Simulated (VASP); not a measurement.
Mg26ScO27 at 2 levels of theory: results, times and hardware

The system is a supercell of composition Mg26ScO27 with a charge of +1 per cell. A run at the r²SCAN level (54 atoms, 3×3×3 k mesh) needed 38 min in VASP, with 1 MPI rank on an Intel Xeon.

Cell: 54 atoms, edges of 8.946 Å, angles of 60°, 9.37 Å³ per atom. Single points with forces and stress, computed with VASP 6.6.1. Settings: a 3×3×3 k mesh; no spin polarisation.

Method  Basis                       Largest force (eV/Å)  Wall time  Hardware                                                 Notes
PBE     PAW (Mg, O, Sc_sv), 520 eV  0.097                 11 min     1 MPI rank, Intel Xeon Platinum 8488C (Sapphire Rapids)
r²SCAN  PAW (Mg, O, Sc_sv), 580 eV  0.125                 38 min     1 MPI rank, Intel Xeon                                   also field gradients

No ratio is drawn from the two times, since the runs differ in hardware and settings. The time of r²SCAN includes a first step with PBE, which took 13 min. A busy host probably lengthened the run of PBE.

Each step of the r²SCAN run was launched with:
    mpirun -np 1 vasp_std > vasp.out

Each time is the wall time of a single run on a shared host, where other jobs can slow it. The results hold for the settings shown, and need not be converged.
